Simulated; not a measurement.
# What PBE and PBE0 cost for Si35H42

Si35H42 has 77 atoms, and is taken here with a charge of −1 and with spin multiplicity 2. A run at the PBE0-D4/def2-TZVP level (1547 basis functions) took 77 s, on one NVIDIA H100 GPU and 11 threads of an AMD EPYC 7R13 (Zen 3).

Neighbour distances: Si–Si 2.35 to 2.38 Å, Si–H 1.50 Å. Single points, computed with an electronic-structure code. Settings: def2-TZVP (1547 functions); unrestricted; no search from other starts; density fitting. Hardware for each run: one NVIDIA H100 GPU and 11 threads of an AMD EPYC 7R13 (Zen 3).
- PBE-D4 (started from an earlier run): 37 s; energy −10153.35354 hartree
- revPBE-D4 (started from an earlier run): 38 s; energy −10156.67138 hartree
- PBE0-D4: 77 s; energy −10154.34041 hartree

No ratio to PBE-D4 is drawn for PBE0-D4, since the runs differ in settings.

The PBE0-D4 run was launched with `dft run in.yaml --threads 11 --pin off --events-out ev --progress --plain --max-ram 174080MiB --backend cuda --devices 0, --max-vram 75GiB`.

Times are wall-clock times, each measured once on a shared host, where other jobs can slow it. The program was a development build of December 2026, and later builds may differ in speed. Results belong to these settings; their convergence is not shown here.
